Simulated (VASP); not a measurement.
# W16O: results and run times by method

The system is a supercell of composition W16O. A run at the r²SCAN level (17 atoms, 3×3×3 k mesh) needed 27 min in VASP, with 1 MPI rank on an Intel Xeon.

Cell: 17 atoms, edges of 6.368 Å, angles of 90°, 15.19 Å³ per atom. Single points with forces and stress, computed with VASP 6.6.1. Settings: no spin polarisation.

| Method | Basis | k mesh | Gap (eV) | Pressure (GPa) | Largest force (eV/Å) | Wall time | Hardware | Notes |
| --- | --- | --- | --- | --- | --- | --- | --- | --- |
| PBE | PAW (O, W_sv), 520 eV | 5×5×5 | none | 12.2 | 0.180 | 36 min | 1 MPI rank, AMD EPYC (Zen 5) |  |
| r²SCAN | PAW (O, W_sv), 580 eV | 3×3×3 | none | 8.0 | 0.101 | 27 min | 1 MPI rank, Intel Xeon | also fields on a grid |

No ratio is drawn from the two times, since the runs differ in hardware and settings. The time of r²SCAN includes a first step with PBE, which took 11 min.

Each step of the r²SCAN run was launched with `mpirun -np 1 vasp_std > vasp.out`.

Each time is the wall time of a single run on a host shared with other jobs, which makes it rough. The results hold for the settings shown, and need not be converged.
